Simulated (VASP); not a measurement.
# Ti3AlC2 at 3 levels of theory: results, times and hardware

The system is a crystal of composition Ti3AlC2. A relaxation of cell and atoms at the r²SCAN level (12 atoms, 9×9×1 k mesh) took 1.7 h in VASP, with 1 MPI rank on an AMD EPYC (Zen 5).

Starting cell: 12 atoms, space group P6_3/mmc, edges of 3.072, 3.072 and 18.730 Å, angles of 90°, 90° and 120°, 12.76 Å³ per atom. Relaxations of cell and atoms, computed with VASP 6.6.1. Settings: no spin polarisation.

| Method | Basis | k mesh | Relaxed volume (Å³/atom) | Gap (eV) | Wall time | Hardware |
| --- | --- | --- | --- | --- | --- | --- |
| LDA | PAW (Al, C, Ti_sv), 600 eV | 15×15×2 | 12.15 | none | 54 min | 4 MPI ranks, Intel Xeon Platinum 8259CL (Cascade Lake) |
| PBEsol | PAW (Al, C, Ti_sv), 600 eV | 15×15×2 | 12.43 | none | 26 min | 4 MPI ranks, Intel Xeon Platinum 8259CL (Cascade Lake) |
| r²SCAN | PAW (Al, C, Ti_sv), 660 eV | 9×9×1 | 12.68 | none | 1.7 h | 1 MPI rank, AMD EPYC (Zen 5) |

No ratio to LDA is drawn for r²SCAN, since the runs differ in hardware and settings. The time of r²SCAN includes a first relaxation with PBE, which took 16 min.

Each step of the r²SCAN run was launched with `mpirun -np 1 vasp_std > vasp.out`.

Each time is the wall time of a single run on a shared host, where other jobs can slow it. Results belong to these settings; their convergence is not shown here.
